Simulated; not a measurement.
CH2B at 13 levels of theory: results, times and hardware

CH2B has 4 atoms, and is taken here as neutral and with spin multiplicity 6, which need not be its ground state. A run at the CCSD(T)/def2-QZVPP level (174 basis functions) needed 22 s, on 4 threads of an Arm Neoverse V1.

Neighbour distances: B–C 1.51 Å, C–H 1.09 Å. Single points, run with an electronic-structure code.

Method          Basis                       Energy (hartree)  Correlation energy (hartree)  Dipole (D)  Wall time  Hardware                                              Notes
PBE             6-31G (22 functions)        −63.48352         –                             –           0.60 s     1 thread, Intel Xeon Platinum 8581C (Emerald Rapids)  unrestricted
r²SCAN          6-31G (22 functions)        −63.55657         –                             4.34        1.2 s      1 thread, Intel Xeon Platinum 8581C (Emerald Rapids)  unrestricted; also forces
HF              6-31G (22 functions)        −63.24119         –                             –           0.15 s     1 thread, Intel Xeon Platinum 8581C (Emerald Rapids)  unrestricted
B3LYP           6-31G (22 functions)        −63.57841         –                             –           0.57 s     1 thread, Intel Xeon Platinum 8581C (Emerald Rapids)  unrestricted
CAM-B3LYP       6-31G (22 functions)        −63.52676         –                             –           0.72 s     1 thread, Intel Xeon Platinum 8581C (Emerald Rapids)  unrestricted
r²SCAN0         6-31G (22 functions)        −63.55411         –                             –           1.0 s      1 thread, Intel Xeon Platinum 8581C (Emerald Rapids)  unrestricted
B2PLYP          6-31G (22 functions)        −63.47881         –                             –           0.57 s     1 thread, Intel Xeon Platinum 8581C (Emerald Rapids)  2 frozen orbitals; unrestricted
RPA@PBE         6-31G (22 functions)        −63.38972         −0.16013                      –           1.1 s      1 thread, Intel Xeon Platinum 8581C (Emerald Rapids)  2 frozen orbitals; unrestricted
SC-NEVPT2(5,9)  6-31G (22 functions)        −63.30976         –                             –           0.30 s     1 thread, Intel Xeon Platinum 8581C (Emerald Rapids)  restricted open-shell; no search from other starts; density fitting
CCSD(T)         6-31G (22 functions)        −63.32833         −0.08714                      –           0.66 s     1 thread, Intel Xeon Platinum 8581C (Emerald Rapids)  2 frozen orbitals; unrestricted; also forces
CCSD(T)         def2-TZVPP (90 functions)   −63.47392         −0.18013                      –           15 s       1 × NVIDIA H100 + 2 threads, AMD EPYC 7R13 (Zen 3)    2 frozen orbitals; unrestricted
CCSD(T)         def2-QZVPP (174 functions)  −63.48658         −0.18948                      –           22 s       4 threads, Arm Neoverse V1                            2 frozen orbitals; unrestricted
CCSDT           6-31G (22 functions)        −63.32873         −0.08754                      –           1.2 s      1 thread, Intel Xeon Platinum 8581C (Emerald Rapids)  2 frozen orbitals; unrestricted
CCSDT(Q)        6-31G (22 functions)        −63.32880         −0.08761                      –           1.9 s      1 thread, Intel Xeon Platinum 8581C (Emerald Rapids)  2 frozen orbitals; unrestricted
full CI         6-31G (22 functions)        −63.32875         –                             –           55 s       1 thread, Intel Xeon Platinum 8581C (Emerald Rapids)  2 frozen orbitals; restricted open-shell

No ratio to PBE/6-31G is drawn for the higher levels, because of different hardware or settings or searches for a lower state. CCSDT(Q)/6-31G lies 0.47 millihartree below CCSD(T)/6-31G.

The CCSD(T)/def2-QZVPP run was launched with:
    dft run in.yaml --threads 4 --pin off --events-out ev --progress --plain --max-ram 9574MiB

Times are wall-clock times, each measured once on a shared host, where other jobs can slow it. Other jobs may have used the GPU too. The program was a development build of December 2026, and later builds may differ in speed. Unless noted, its times include a search for a lower state from other starts. The results hold for the settings shown, and need not be converged.
